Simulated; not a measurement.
# Zn4Br8 at 2 levels of theory: results, times and hardware

Zn4Br8 has 12 atoms, and is taken here with a charge of +1 and with spin multiplicity 2. A run at the BHLYP/cc-pVTZ-DK level (616 basis functions) took 48 s, on one NVIDIA H100 GPU and 2 threads of an AMD EPYC 7R13 (Zen 3).

Neighbour distances: Zn–Br 2.27 to 2.67 Å, Zn–Zn 3.05 Å. Single points with forces, run with an electronic-structure code. Settings: unrestricted; no search from other starts; density fitting. Each run used one NVIDIA H100 GPU and 2 threads of an AMD EPYC 7R13 (Zen 3).
- HF (ANO-RCC-VTZP, 580 functions): 41 s; energy −28012.98064 hartree
- BHLYP (cc-pVTZ-DK, 616 functions): 48 s; energy −28033.73814 hartree

No cost ratio is given, since the runs differ in settings.

The BHLYP/cc-pVTZ-DK run was launched with `dft run in.yaml --threads 2 --pin off --events-out ev --progress --plain --max-ram 22528MiB --backend cuda --devices 0, --max-vram 18GiB`.

Each time is the wall time of a single run on a host shared with other jobs, which makes it rough. Other jobs may have used the GPU too. The times of the program are those of a development build of December 2026. The results hold for the settings shown, and need not be converged.
